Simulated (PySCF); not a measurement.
Timings for C13H13P: KT3 and PBE0

C13H13P (SMILES CP(c1ccccc1)c1ccccc1) has 27 atoms, and is taken here as neutral and with spin multiplicity 1. An NMR calculation at the PBE0/pcSseg-2 level (693 basis functions) needed 56 s in PySCF, on 2 threads of an Arm Neoverse V2.

Neighbour distances: C–P 1.84 to 1.85 Å, C–C 1.39 to 1.40 Å, C–H 1.09 to 1.10 Å. NMR calculations, run with PySCF 2.14.0 (with in-house routines). Settings: pcSseg-2 (693 functions); density fitting. Each one ran with 2 threads of an Arm Neoverse V2.

Method  Mean C shielding (ppm)  Mean H shielding (ppm)  HOMO–LUMO gap (eV)  Wall time
KT3     59.5                    25.44                   3.79                31 s
PBE0    51.3                    25.10                   5.53                56 s

No cost ratio is given, since the runs differ in settings.

Each time is the wall time of a single run on a host shared with other jobs, which makes it rough. Results belong to these settings; their convergence is not shown here.
